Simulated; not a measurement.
# CHAlN at 13 levels of theory: results, times and hardware

CHAlN has 4 atoms, and is taken here with a charge of +1 and with spin multiplicity 1. A run at the CCSDT(Q)/cc-pVTZ level (108 basis functions) finished in 34 s, on one NVIDIA H100 GPU and 2 threads of an AMD EPYC 7R13 (Zen 3).

Neighbour distances: Al–C 2.00 Å, C–N 1.21 Å, N–H 1.02 Å. Single points, computed with an electronic-structure code.

| Method | Basis | Energy (hartree) | Correlation energy (hartree) | Wall time | Hardware | Notes |
| --- | --- | --- | --- | --- | --- | --- |
| BLYP | cc-pVTZ (108 functions) | −335.57720 | – | 4.6 s | 1 thread, AMD EPYC 7R13 (Zen 3) | unrestricted |
| PBE | cc-pVTZ (108 functions) | −335.33423 | – | 6.0 s | 1 thread, AMD EPYC 7R13 (Zen 3) | unrestricted |
| r²SCAN | cc-pVTZ (108 functions) | −335.49272 | – | 14 s | 1 thread, AMD EPYC 7R13 (Zen 3) | unrestricted; also forces |
| HF | cc-pVTZ (108 functions) | −334.54810 | – | 7.5 s | 1 thread, AMD EPYC 7R13 (Zen 3) | unrestricted |
| B3LYP | cc-pVTZ (108 functions) | −335.60595 | – | 3.6 s | 1 thread, AMD EPYC 7R13 (Zen 3) | unrestricted |
| PBE0 | cc-pVTZ (108 functions) | −335.35175 | – | 5.5 s | 1 thread, AMD EPYC 7R13 (Zen 3) | unrestricted; also forces |
| ωB97M-V | cc-pVTZ (108 functions) | −335.54847 | – | 9.0 s | 1 thread, AMD EPYC 7R13 (Zen 3) | unrestricted; also forces |
| B2PLYP | cc-pVTZ (108 functions) | −335.40224 | – | 10 s | 1 thread, AMD EPYC 7R13 (Zen 3) | 7 frozen orbitals; unrestricted |
| MP2 | def2-SVPD (72 functions) | −334.68498 | −0.33021 | 0.42 s | 1 thread, Arm Neoverse V1 | 7 frozen orbitals; no search from other starts |
| RPA@PBE | cc-pVTZ (108 functions) | −335.15253 | −0.63227 | 11 s | 1 thread, AMD EPYC 7R13 (Zen 3) | 7 frozen orbitals; unrestricted |
| MRCISD+Q(8,8) | cc-pVDZ (51 functions) | −334.87322 | – | 15 s | 1 thread, Arm Neoverse V1 | frozen core |
| CCSD(T) | cc-pVTZ (108 functions) | −334.96840 | −0.42177 | 16 s | 1 thread, AMD EPYC 7R13 (Zen 3) | 7 frozen orbitals; also forces |
| CCSD(T) | def2-QZVPP (214 functions) | −334.99751 | −0.44145 | 12 min | 1 thread, Arm Neoverse V2 | 7 frozen orbitals |
| CCSDT(Q) | cc-pVTZ (108 functions) | −334.97043 | −0.42232 | 34 s | 1 × NVIDIA H100 + 2 threads, AMD EPYC 7R13 (Zen 3) | 7 frozen orbitals; unrestricted |

No ratio to PBE/cc-pVTZ is drawn for the higher levels, because of different hardware or settings or searches for a lower state. ⟨S²⟩ of the unrestricted determinant reaches 0.29, against 0.00 for a pure spin state. The T1 diagnostic reaches 0.073, so coupled cluster is less dependable here than usual.

The CCSDT(Q)/cc-pVTZ run was launched with `dft run in.yaml --threads 2 --pin off --events-out ev --progress --plain --max-ram 24576MiB --backend cuda --devices 0, --max-vram 18GiB`.

Times are wall-clock times, each measured once on a host shared with other jobs, which makes it rough. Other jobs may have used the GPU too. The times of the program are those of a development build of December 2026. Unless noted, its times include a search for a lower state from other starts. The results hold for the settings shown, and need not be converged.
